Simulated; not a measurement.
# What HF and r²SCAN cost for CH8BNSe

CH8BNSe (SMILES BNC.[SeH2]) has 12 atoms, and is taken here as neutral and with spin multiplicity 1. A run at the r²SCAN-D4/def2-SVP level (114 basis functions) took 1.2 s, on 2 threads of an Intel Xeon Platinum 8488C (Sapphire Rapids). Every run below took under ten seconds.

Neighbour distances include: C–N 1.44 Å, B–N 1.38 Å, Se–H 1.43 Å, N–H 1.01 Å. No bond of normal length joins CH6BN and H2Se, which come within 2.81 Å. Single points, run with an electronic-structure code. Hardware for each run: 2 threads of an Intel Xeon Platinum 8488C (Sapphire Rapids).
- r²SCAN-D4 (def2-SVP, 114 functions; no search from other starts): 1.2 s; energy −2523.61688 hartree
- HF (STO-3G, 41 functions): 0.20 s; energy −2493.73399 hartree

No ratio is drawn from the two times, since the runs differ in settings.

The r²SCAN-D4/def2-SVP run was launched with `dft run input.yaml --threads 2 --pin off --max-ram 4350MiB --events-out events.jsonl --progress --plain --runs-dir runs`.

Each time is the wall time of a single run on a host shared with other jobs, which makes it rough. The program was a development build of December 2026, and later builds may differ in speed. Unless noted, its times include a search for a lower state from other starts. The results hold for the settings shown, and need not be converged.
